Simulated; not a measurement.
# Mo6: results and run times by method

Mo6 has 6 atoms, and is taken here with a charge of +1 and with spin multiplicity 4, which need not be its ground state. A run at the MP2/def2-TZVP level (240 basis functions) took 63 s, on 4 threads of an Arm Neoverse V1, building on an earlier run.

Neighbour distances: Mo–Mo 2.29 to 3.54 Å. Single points, run with an electronic-structure code. Settings: unrestricted; no search from other starts. Hardware for each run: 4 threads of an Arm Neoverse V1.
- PBE-D4 (def2-TZVP, 240 functions; core potential; started from an earlier run): 20 s; energy −409.27494 hartree
- r²SCAN-D4 (def2-TZVP, 240 functions; core potential; started from an earlier run): 2.3 min; energy −409.22295 hartree
- HF (STO-3G, 162 functions): 94 s; energy −23615.65859 hartree
- PBE0-D4 (def2-TZVP, 240 functions; core potential; started from an earlier run): 2.7 min; energy −408.88426 hartree
- PBE-QIDH (def2-TZVP, 240 functions; no frozen orbitals; core potential; started from an earlier run): 96 s; energy −408.25969 hartree
- MP2 (def2-TZVP, 240 functions; no frozen orbitals; core potential; started from an earlier run): 63 s; energy −407.12130 hartree, correlation energy −2.37706 hartree

No ratio to PBE-D4/def2-TZVP is drawn for the higher levels, because of a start from an earlier run. ⟨S²⟩ of the unrestricted determinant reaches 13.12, against 3.75 for a pure spin state.

The MP2/def2-TZVP run was launched with `dft run in.yaml --threads 4 --pin off --events-out ev --progress --plain --max-ram 4787MiB`.

Times are wall-clock times, each measured once on a shared host, where other jobs can slow it. The times of the program are those of a development build of December 2026. The results hold for the settings shown, and need not be converged.
